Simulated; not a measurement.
# How long does CCSD(T) take for C2H5F3NTa?

C2H5F3NTa has 12 atoms, and is taken here as neutral and with spin multiplicity 3, which need not be its ground state. A run at the CCSD(T)/def2-SVP level (141 basis functions) finished in 4.7 min, on 4 threads of an Arm Neoverse V1, building on an earlier run.

Neighbour distances include: Ta–F 1.90 to 1.91 Å, Ta–N 1.96 Å, C–N 1.40 Å, C–C 1.53 Å. Single points, run with an electronic-structure code. Settings: unrestricted; no search from other starts; core potential; started from an earlier run. Each run used 4 threads of an Arm Neoverse V1.

| Method | Basis | Energy (hartree) | Correlation energy (hartree) | Wall time | Notes |
| --- | --- | --- | --- | --- | --- |
| PBE-D4 | def2-TZVP (256 functions) | −490.45987 | – | 6.5 s |  |
| r²SCAN-D4 | def2-TZVP (256 functions) | −490.71015 | – | 16 s |  |
| HF | def2-TZVP (256 functions) | −488.16937 | – | 16 s |  |
| PBE0-D4 | def2-TZVP (256 functions) | −490.41361 | – | 15 s |  |
| PBE-QIDH | def2-TZVP (256 functions) | −490.22937 | – | 19 s | 6 frozen orbitals |
| MP2 | def2-TZVP (256 functions) | −489.74950 | −1.58013 | 11 s | 6 frozen orbitals |
| CCSD(T) | def2-SVP (141 functions) | −488.93726 | −1.31014 | 4.7 min | 6 frozen orbitals |

No ratio to PBE-D4/def2-TZVP is drawn for the higher levels, because of different settings or a start from an earlier run.

The CCSD(T)/def2-SVP run was launched with `dft run in.yaml --threads 4 --pin off --events-out ev --progress --plain --max-ram 8704MiB`.

Times are wall-clock times, each measured once on a shared host, where other jobs can slow it. The times of the program are those of a development build of December 2026. Results belong to these settings; their convergence is not shown here.
